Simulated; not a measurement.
# Timings for C2H5S: PBE, CCSD(T) and more

C2H5S has 8 atoms, and is taken here with a charge of +1 and with spin multiplicity 1. A run at the CCSD(T)/def2-TZVPP level (174 basis functions) finished in 24 s, on 2 threads of an Arm Neoverse V2.

Neighbour distances: C–C 1.28 Å, S–H 1.35 to 1.37 Å, C–H 1.09 Å. No bond of normal length joins C2H2 and H3S, which come within 2.74 Å. Single points, computed with an electronic-structure code. Settings: def2-TZVPP (174 functions). Hardware for each run: 2 threads of an Arm Neoverse V2.

| Method | Energy (hartree) | Correlation energy (hartree) | HOMO–LUMO gap (eV) | Wall time | Notes |
| --- | --- | --- | --- | --- | --- |
| PBE-D4 | −476.72400 | – | – | 1.4 s |  |
| r²SCAN-D4 | −476.92261 | – | – | 2.7 s |  |
| B3LYP-D4 | −477.03753 | – | – | 1.8 s |  |
| PBE0-D4 | −476.76296 | – | 5.73 | 1.8 s |  |
| ωB97M-V | −476.93708 | – | – | 6.0 s |  |
| CCSD(T) | −476.35780 | −0.54945 | – | 24 s | 7 frozen orbitals |

With matching settings and hardware, r²SCAN-D4 took about 2.0 times as long as PBE-D4, ωB97M-V about 4.5 times and CCSD(T) about 17 times.

The CCSD(T) run was launched with `dft run in.yaml --threads 2 --pin off --events-out ev --progress --plain --max-ram 4352MiB`.

Times are wall-clock times, each measured once on a host shared with other jobs, which makes it rough. The program was a development build of December 2026, and later builds may differ in speed. Unless noted, its times include a search for a lower state from other starts. The results hold for the settings shown, and need not be converged.
